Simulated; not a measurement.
# Timings for CHBrI2: SVWN5, MP2 and more

CHBrI2 (SMILES BrC(I)I) has 5 atoms, and is taken here as neutral and with spin multiplicity 1. A run at the MP2/STO-3G level (78 basis functions) finished in 11 s, on 1 thread of an Arm Neoverse V1. Every run below took under five minutes.

Neighbour distances: C–I 2.13 Å, C–Br 1.92 Å, C–H 1.08 Å. Single points with forces, run with an electronic-structure code. Each run used 1 thread of an Arm Neoverse V1.
- SVWN5 (def2-SVP, 103 functions; core potential): 12 s; energy −3203.18333 hartree, HOMO–LUMO gap 2.96 eV, dipole 0.73 D
- HF (def2-SVP, 103 functions; core potential): 12 s; energy −3203.78597 hartree, HOMO–LUMO gap 10.95 eV, dipole 0.88 D
- PBE0 (def2-SVP, 103 functions; core potential): 23 s; energy −3207.58079 hartree, HOMO–LUMO gap 4.98 eV, dipole 0.75 D
- B2PLYP (def2-SVPD, 139 functions; 18 frozen orbitals; core potential): 2.0 min; energy −3206.91178 hartree
- MP2 (STO-3G, 78 functions; 46 frozen orbitals): 11 s; energy −16284.11565 hartree, correlation energy −0.09265 hartree

At the same numerical settings on the same kind of machine, PBE0/def2-SVP took about 1.9 times as long as SVWN5/def2-SVP. No ratio to SVWN5/def2-SVP is drawn for B2PLYP/def2-SVPD or MP2/STO-3G, since the runs differ in settings.

The MP2/STO-3G run was launched with `dft run job.yaml --threads 1 --pin off --max-ram 2610MiB --events-out events.jsonl --progress --plain --runs-dir runs`.

Each time is the wall time of a single run on a host shared with other jobs, which makes it rough. The times of the program are those of a development build of December 2026. Unless noted, its times include a search for a lower state from other starts. The results hold for the settings shown, and need not be converged.
